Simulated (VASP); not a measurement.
Timings for Sc4: PBE and r²SCAN

The system is an interface cell of composition Sc4. A run at the r²SCAN level (4 atoms, 16×16×8 k mesh) finished in 18 min in VASP, with 2 MPI ranks on an Intel Xeon Platinum 8375C (Ice Lake).

Cell: 4 atoms, edges of 3.334, 3.334 and 10.492 Å, angles of 90°, 90° and 120°. Single point with forces and stress, run with VASP 6.6.1. Settings: plane waves to 520 eV with PAW (Sc_sv); a 16×16×8 k mesh; no spin polarisation. r²SCAN took 18 min with 2 MPI ranks on an Intel Xeon Platinum 8375C (Ice Lake). Result: no gap.

Another structure of this composition: 4 atoms, edges of 3.319, 3.319 and 10.445 Å, angles of 90°, 90° and 120°. Single point with forces and stress, computed with VASP 6.6.1. Settings: plane waves to 700 eV with PAW (Sc_sv); a 16×16×8 k mesh; no spin polarisation. PBE took 3.5 min with 2 MPI ranks on an Intel Xeon Platinum 8488C (Sapphire Rapids). Result: no gap.

The r²SCAN run was launched with:
    mpirun -np 2 vasp_std > vasp.out

Times are wall-clock times, each measured once on a host shared with other jobs, which makes it rough. Results belong to these settings; their convergence is not shown here.
